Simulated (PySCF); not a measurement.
# What TPSS and B3LYP cost for HgH6O3

HgH6O3 has 10 atoms, and is taken here with a charge of +2 and with spin multiplicity 1. A run at the B3LYP level (104 basis functions) took 9.7 s in PySCF, on 2 threads of an AMD EPYC 7R43 (Zen 3), building on an earlier run. Every run below took under a minute.

Neighbour distances: Hg–O 2.18 Å, O–H 0.97 Å. Single points with forces, computed with PySCF 2.14.0. Settings: Hg def2-SVP with ECP60, O def2-SVP, H def2-SVP (104 functions); density fitting; started from an earlier run. Each run used 2 threads of an AMD EPYC 7R43 (Zen 3).

| Method | Energy (hartree) | HOMO–LUMO gap (eV) | Wall time |
| --- | --- | --- | --- |
| TPSS | −381.86352 | 3.82 | 16 s |
| B3LYP | −381.94511 | 5.87 | 9.7 s |

No ratio is drawn from the two times, because of a start from an earlier run.

The B3LYP run was launched with `OMP_NUM_THREADS=2 python run.py`.

Each time is the wall time of a single run on a host shared with other jobs, which makes it rough. Results belong to these settings; their convergence is not shown here.
